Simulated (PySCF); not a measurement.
# What WP04 and PBE0 cost for C7H9O2P

C7H9O2P (SMILES CC1CP1(=O)c1ccoc1) has 19 atoms, and is taken here as neutral and with spin multiplicity 1. An NMR calculation at the PBE0/pcSseg-1 level (222 basis functions) took 83 s in PySCF, on 1 thread of an Arm Neoverse N1.

Neighbour distances include: P–O 1.50 Å, C–P 1.78 to 1.80 Å, C–O 1.34 to 1.35 Å, C–C 1.36 to 1.56 Å. NMR calculations, run with PySCF 2.14.0 (with in-house routines). Settings: pcSseg-1 (222 functions); density fitting. Hardware for each run: 1 thread of an Arm Neoverse N1.
- PBE0 (continuum solvent, chloroform): 83 s; mean C shielding 99.2 ppm, mean H shielding 27.76 ppm, HOMO–LUMO gap 6.59 eV
- WP04: 85 s; mean C shielding 86.2 ppm, mean H shielding 28.31 ppm, HOMO–LUMO gap 5.48 eV

No cost ratio is given, since the runs differ in settings.

Times are wall-clock times, each measured once on a shared host, where other jobs can slow it. The results hold for the settings shown, and need not be converged.
